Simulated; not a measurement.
# What HF and r²SCAN cost for C2H6BLi

C2H6BLi has 10 atoms, and is taken here as neutral and with spin multiplicity 1. A run at the r²SCAN-D4/def2-SVP level (81 basis functions) finished in 3.3 s, on 1 thread of an Intel Xeon at 2.5 GHz (Skylake/Cascade Lake). Every run below took under ten seconds.

Neighbour distances include: C–C 1.33 Å, B–C 1.60 Å, Li–C 2.35 to 2.48 Å, Li–B 2.09 Å. Single points, computed with an electronic-structure code. Each run used 1 thread of an Intel Xeon at 2.5 GHz (Skylake/Cascade Lake).
- r²SCAN-D4 (def2-SVP, 81 functions; no search from other starts): 3.3 s; energy −112.01966 hartree
- HF (STO-3G, 26 functions): 0.33 s; energy −109.95305 hartree

No cost ratio is given, since the runs differ in settings.

The r²SCAN-D4/def2-SVP run was launched with `dft run input.yaml --threads 1 --pin off --max-ram 2610MiB --events-out events.jsonl --progress --plain --runs-dir runs`.

Times are wall-clock times, each measured once on a host shared with other jobs, which makes it rough. The times of the program are those of a development build of December 2026. Unless noted, its times include a search for a lower state from other starts. Results belong to these settings; their convergence is not shown here.
